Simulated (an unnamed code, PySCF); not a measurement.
The cost of calculations on C4H4ClF2N

C4H4ClF2N (SMILES [H]N=C(C)C(F)=C(F)Cl) has 12 atoms, and is taken here as neutral and with spin multiplicity 1. An NMR calculation at the PBE0/pcSseg-1 level (163 basis functions) took 26 s in PySCF, on 1 thread of an Arm Neoverse N1.

Neighbour distances include: C–Cl 1.71 Å, C–F 1.34 to 1.35 Å, C–N 1.26 Å, C–C 1.34 to 1.49 Å. NMR calculations, computed with PySCF 2.14.0 (with in-house routines). Settings: pcSseg-1 (163 functions); density fitting. Each one ran with 1 thread of an Arm Neoverse N1.

Method  Mean C shielding (ppm)  Mean H shielding (ppm)  HOMO–LUMO gap (eV)  Wall time
OPBE    67.5                    27.16                   3.73                38 s
PBE0    60.2                    27.18                   5.91                26 s

On like hardware and at like settings, PBE0 took about 0.69 times as long as OPBE. A ratio under one can come from fewer iterations or a quieter host.

Another geometry was used too. Neighbour distances include: C–Cl 1.70 Å, C–F 1.34 to 1.36 Å, C–N 1.26 Å, C–C 1.34 to 1.49 Å. Single point, computed with the unnamed code. Settings: def2-SVP (136 functions); no search from other starts. r²SCAN-D4 result: energy −868.72802 hartree.

The r²SCAN-D4/def2-SVP run was launched with:
    dft run input.yaml --threads 4 --pin off --max-ram 7830MiB --events-out events.jsonl --progress --plain --runs-dir runs

Times are wall-clock times, each measured once on a shared host, where other jobs can slow it. The results hold for the settings shown, and need not be converged.
